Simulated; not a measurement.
# TiMo17S35: results and run times by method

The system is a supercell of composition TiMo17S35 with a charge of −1 per cell. A run at the r²SCAN level (53 atoms, 1×1×1 shifted k mesh) needed 8.5 s, on one NVIDIA H100 GPU and 2 threads of an AMD EPYC 7R13 (Zen 3). Every run below took under ten seconds.

Cell: 53 atoms, edges of 9.367, 9.367 and 12.083 Å, angles of 90°, 90° and 120°, 17.32 Å³ per atom. Single points with forces, computed with an electronic-structure code. Settings: a 1×1×1 shifted k mesh; spin-polarised; total moment held. Each run used one NVIDIA H100 GPU and 2 threads of an AMD EPYC 7R13 (Zen 3).

| Method | Basis | Gap (eV) | Largest force (eV/Å) | Net moment (μB) | Wall time |
| --- | --- | --- | --- | --- | --- |
| LDA | PAW (an earlier set), 420 eV | 0.15 | 0.436 | 1.00 | 5.9 s |
| PBE | PAW (an earlier set), 550 eV | 0.25 | 0.011 | 1.00 | 4.3 s |
| r²SCAN | PAW (an earlier set), 500 eV | 0.41 | 0.219 | 1.00 | 8.5 s |

No ratio to PBE is drawn for r²SCAN, since the runs differ in settings.

Each time is the wall time of a single run on a shared host, where other jobs can slow it. Other jobs may have used the GPU too. The program was a development build of December 2026, and later builds may differ in speed. With spin, its times can include a search for a lower state. Gaps lie between the cell's highest filled and lowest empty level on the k mesh. The 1×1×1 mesh is coarse, and a denser one would cost more. Some runs may not have reached the lowest state. The results hold for the settings shown, and need not be converged.
